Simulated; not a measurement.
C2H3Sn: results and run times by method

C2H3Sn (SMILES C=[C]=[SnH-]) has 6 atoms, and is taken here with a charge of −1 and with spin multiplicity 1. A run at the CCSD(T)/def2-SVPD level (96 basis functions) finished in 37 s, on 1 thread of an AMD EPYC (Zen 3).

Neighbour distances: Sn–C 2.03 Å, C–C 1.32 Å, Sn–H 1.81 Å, C–H 1.11 Å. Single points, computed with an electronic-structure code. Settings: core potential. Hardware for each run: 1 thread of an AMD EPYC (Zen 3).

Method   Basis                        Energy (hartree)  Correlation energy (hartree)  Wall time  Notes
MP2      def2-TZVPPD (181 functions)  −291.44245        −0.66692                      18 s       6 frozen orbitals
CCSD(T)  def2-SVPD (96 functions)     −291.14060        −0.46085                      37 s       6 frozen orbitals

No cost ratio is given, since the runs differ in settings.

Another geometry was used too. Neighbour distances: Sn–C 2.00 Å, C–C 1.31 Å, Sn–H 1.91 Å, C–H 1.10 Å. Single point, computed with an electronic-structure code. Settings: def2-SVPD (96 functions); no search from other starts; core potential. r²SCAN-D4 took 8.4 s on 1 thread of an AMD EPYC (Zen 3). Result: energy −292.23017 hartree.

A busy host probably lengthened the run of r²SCAN-D4.

The CCSD(T)/def2-SVPD run was launched with:
    dft run input.yaml --threads 1 --pin off --max-ram 2610MiB --events-out events.jsonl --progress --plain --runs-dir runs

Times are wall-clock times, each measured once on a shared host, where other jobs can slow it. The times of the program are those of a development build of December 2026. Unless noted, its times include a search for a lower state from other starts. Results belong to these settings; their convergence is not shown here.
